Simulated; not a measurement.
# Timings for C2HGeNa: r²SCAN, CCSD(T) and more

C2HGeNa (SMILES [Na][C]1=[Ge]=[CH]1) has 5 atoms, and is taken here as neutral and with spin multiplicity 1. A run at the CCSD(T)/def2-TZVPP level (156 basis functions) needed 2.2 min, on 1 thread of an Intel Xeon at 2.5 GHz (Skylake/Cascade Lake). Every run below took under five minutes.

Neighbour distances: Ge–C 1.91 to 1.98 Å, Na–C 2.27 Å, C–C 1.34 Å, C–H 1.08 Å. Single points, run with an electronic-structure code. Each one ran with 1 thread of an Intel Xeon at 2.5 GHz (Skylake/Cascade Lake).

| Method | Basis | Energy (hartree) | Wall time | Notes |
| --- | --- | --- | --- | --- |
| r²SCAN-D4 | def2-SVP (80 functions) | −2315.55549 | 6.0 s | no search from other starts |
| HF | STO-3G (38 functions) | −2286.84927 | 1.1 s |  |

No cost ratio is given, since the runs differ in settings.

Another geometry was used too. Neighbour distances: Ge–C 1.92 to 2.03 Å, Na–C 2.26 Å, C–C 1.34 Å, C–H 1.09 Å. Single point, computed with an electronic-structure code. Settings: def2-TZVPP (156 functions). CCSD(T) (12 frozen orbitals) took 2.2 min on 1 thread of an Intel Xeon at 2.5 GHz (Skylake/Cascade Lake). Result: energy −2314.22519 hartree, correlation energy −0.75626 hartree.

The CCSD(T)/def2-TZVPP run was launched with `dft run input.yaml --threads 1 --pin off --max-ram 2610MiB --events-out events.jsonl --progress --plain --runs-dir runs`.

Each time is the wall time of a single run on a shared host, where other jobs can slow it. The times of the program are those of a development build of December 2026. Unless noted, its times include a search for a lower state from other starts. The results hold for the settings shown, and need not be converged.
